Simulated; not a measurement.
# Timings for C3H9Cl4HfN: PBE, CCSD(T) and more

C3H9Cl4HfN has 18 atoms, and is taken here as neutral and with spin multiplicity 1. A run at the CCSD(T)/def2-TZVPP level took 42 s, on one NVIDIA H100 GPU and 5 threads of an AMD EPYC 7R13 (Zen 3).

Neighbour distances: Hf–Cl 2.35 to 2.37 Å, Hf–N 2.49 Å, C–N 1.47 Å, C–H 1.10 Å. Single points, computed with an electronic-structure code. Settings: def2-TZVPP; core potential. Each one ran with one NVIDIA H100 GPU and 5 threads of an AMD EPYC 7R13 (Zen 3).

| Method | Energy (hartree) | Dipole (D) | Wall time | Notes |
| --- | --- | --- | --- | --- |
| LDA | −2056.14715 | 5.62 | 4.0 s | also forces |
| PBE-D4 | −2062.82791 | 5.63 | 5.5 s | also forces |
| B97M-V | −2063.31953 | 5.76 | 8.5 s | also forces |
| r²SCAN-D4 | −2063.59117 | 5.89 | 4.3 s | also forces |
| B3LYP-D4 | −2063.89528 | 5.88 | 6.9 s | also forces |
| PBE0-D4 | −2062.96969 | 5.93 | 6.8 s | also forces |
| ωB97M-V | −2063.52768 | 5.97 | 7.2 s | also forces |
| PBE-QIDH | −2062.52777 | – | 6.4 s |  |
| MP2 | −2061.08745 | – | 5.9 s |  |
| CCSD(T) | −2061.26020 | – | 42 s |  |

No ratio to PBE-D4 is drawn for the higher levels, because of different settings or a GPU on a shared host.

Each time is the wall time of a single run on a shared host, where other jobs can slow it. Other jobs may have used the GPU too. The times of the program are those of a development build of December 2026. Unless noted, its times include a search for a lower state from other starts. The results hold for the settings shown, and need not be converged.
